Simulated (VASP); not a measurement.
# Rb2Pd at 2 levels of theory: results, times and hardware

The system is a crystal of composition Rb2Pd. A run at the r²SCAN level (3 atoms, 7×7×7 k mesh) needed 4.5 min in VASP, with 1 MPI rank on an AMD EPYC (Zen 5).

Cell: 3 atoms, space group Fm-3m, edges of 5.831 Å, angles of 60°, 46.73 Å³ per atom. Single points, run with VASP 6.6.1. Settings: no spin polarisation.

| Method | Basis | k mesh | Gap (eV) | Pressure (GPa) | Wall time | Hardware | Notes |
| --- | --- | --- | --- | --- | --- | --- | --- |
| PBE | PAW (Pd, Rb_sv), 520 eV | 6×6×6 | 0.87 | −0.1 | 48 s | 1 MPI rank, Intel Xeon 6975P-C (Granite Rapids) | also fields on a grid |
| r²SCAN | PAW (Pd, Rb_sv), 550 eV | 7×7×7 | 1.12 | −0.5 | 4.5 min | 1 MPI rank, AMD EPYC (Zen 5) |  |

No cost ratio is given, since the runs differ in hardware and settings. The time of r²SCAN includes a first step with PBE, which took 62 s.

Starting cell: 3 atoms, space group Fm-3m, edges of 5.834 Å, angles of 60°, 46.79 Å³ per atom. Relaxation of cell and atoms, computed with VASP 6.6.1. Settings: plane waves to 550 eV with PAW (Pd, Rb_sv); a 5×5×5 k mesh; no spin polarisation. r²SCAN took 9.9 min with 1 MPI rank on an AMD EPYC (Zen 5). Result: relaxed volume 44.42 Å³/atom, gap 1.23 eV.

The time of r²SCAN includes a first relaxation with PBE, which took 3.3 min.

Each step of the r²SCAN (single point) run was launched with `mpirun -np 1 vasp_std > vasp.out`.

Times are wall-clock times, each measured once on a shared host, where other jobs can slow it. Gaps are read on the k mesh, which can miss the band edges. Results belong to these settings; their convergence is not shown here.
